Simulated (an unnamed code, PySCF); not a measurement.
# How long does CCSD(T) take for GeSi2NH9?

GeSi2NH9 (SMILES [SiH3][SiH2][NH][GeH3]) has 13 atoms, and is taken here as neutral and with spin multiplicity 1. A run at the CCSD(T)/def2-TZVPP level (289 basis functions) finished in 84 s in the unnamed code, on 4 threads of an AMD EPYC 9R45 (Zen 5).

Neighbour distances include: Ge–N 1.84 Å, Si–Si 2.34 Å, Si–N 1.72 Å, Ge–H 1.53 to 1.54 Å. Single points, computed with the unnamed code. Each one ran with 4 threads of an AMD EPYC 9R45 (Zen 5).

| Method | Basis | Energy (hartree) | Correlation energy (hartree) | HOMO–LUMO gap (eV) | Dipole (D) | Wall time | Notes |
| --- | --- | --- | --- | --- | --- | --- | --- |
| LDA | def2-TZVPP (289 functions) | −2710.20128 | – | 4.55 | – | 0.65 s |  |
| revPBE-D4 | def2-TZVPP (289 functions) | −2715.93450 | – | 4.75 | – | 0.95 s |  |
| B97M-V | def2-TZVPP (289 functions) | −2715.66997 | – | 5.20 | – | 3.2 s |  |
| r²SCAN-D4 | def2-TZVPP (289 functions) | −2716.11552 | – | 5.26 | 1.11 | 2.0 s | also forces |
| HSE06-D4 | def2-TZVPP (289 functions) | −2715.62394 | – | 6.01 | – | 1.8 s |  |
| PBE0-D4 | def2-TZVPP (289 functions) | −2715.64118 | – | 6.78 | – | 1.6 s |  |
| r²SCAN0-D4 | def2-TZVPP (289 functions) | −2716.08474 | – | 7.13 | – | 2.3 s |  |
| PBE-QIDH | def2-TZVPP (289 functions) | −2715.13080 | – | – | – | 2.6 s | 20 frozen orbitals |
| MP2 | def2-QZVPP (556 functions) | −2714.08287 | −1.02852 | – | – | 12 s | 20 frozen orbitals |
| RPA@PBE | def2-TZVPP (289 functions) | −2714.20677 | −1.29185 | – | – | 2.3 s | 20 frozen orbitals |
| CCSD(T) | def2-TZVPP (289 functions) | −2713.80963 | −0.81873 | – | – | 84 s | 20 frozen orbitals |

At the same numerical settings on the same kind of machine, PBE-QIDH/def2-TZVPP took about 0.82 times as long as B97M-V/def2-TZVPP, RPA@PBE/def2-TZVPP about 0.71 times and CCSD(T)/def2-TZVPP about 26 times. A ratio under one can come from fewer iterations or a quieter host. No ratio to B97M-V/def2-TZVPP is drawn for MP2/def2-QZVPP, since the runs differ in settings.

Neighbour distances include: Ge–N 1.84 Å, Si–Si 2.34 Å, Si–N 1.72 Å, Ge–H 1.53 to 1.54 Å. Single points, computed with PySCF 2.14.0. Each run used 1 thread of an Intel Xeon at 2.7 GHz.

| Method | Basis | Energy (hartree) | Correlation energy (hartree) | HOMO–LUMO gap (eV) | Dipole (D) | Notes |
| --- | --- | --- | --- | --- | --- | --- |
| PBE | aug-cc-pVDZ (194 functions) | −2715.42213 | – | 4.56 | 1.02 | also forces |
| r²SCAN | STO-3G (50 functions) | −2684.78919 | – | 6.87 | 0.67 | also forces |
| HF | def2-SVP (127 functions) | −2712.44958 | – | 13.34 | 1.14 | also forces |
| PBE0 | def2-SVP (127 functions) | −2715.09565 | – | 7.00 | 1.12 | also forces |
| CCSD(T) | pcseg-1 (122 functions) | −2713.14972 | −0.55049 | – | – | 20 frozen orbitals |

The CCSD(T)/def2-TZVPP run was launched with `dft run in.yaml --threads 4 --pin off --events-out ev --progress --plain --max-ram 10444MiB`.

Each time is the wall time of a single run on a shared host, where other jobs can slow it. The unnamed code was a development build of December 2026, and later builds may differ in speed. Unless noted, its times include a search for a lower state from other starts. The results hold for the settings shown, and need not be converged.
